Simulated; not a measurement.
# C2H4Sn: results and run times by method

C2H4Sn (SMILES C=[CH][SnH]) has 7 atoms, and is taken here as neutral and with spin multiplicity 1. A run at the r²SCAN-D4/def2-SVP level (74 basis functions) took 1.7 s, on 1 thread of an Intel Xeon Platinum 8223CL (Skylake/Cascade Lake).

Neighbour distances: Sn–C 2.23 Å, C–C 1.33 Å, Sn–H 1.82 Å, C–H 1.08 to 1.09 Å. Single points, run with an electronic-structure code. Hardware for each run: 1 thread of an Intel Xeon Platinum 8223CL (Skylake/Cascade Lake).
- r²SCAN-D4 (def2-SVP, 74 functions; no search from other starts; core potential): 1.7 s; energy −292.81567 hartree
- HF (STO-3G, 41 functions): 0.70 s; energy −6040.32486 hartree

No cost ratio is given, since the runs differ in settings.

The r²SCAN-D4/def2-SVP run was launched with `dft run input.yaml --threads 1 --pin off --max-ram 2610MiB --events-out events.jsonl --progress --plain --runs-dir runs`.

Each time is the wall time of a single run on a host shared with other jobs, which makes it rough. The times of the program are those of a development build of December 2026. Unless noted, its times include a search for a lower state from other starts. Results belong to these settings; their convergence is not shown here.
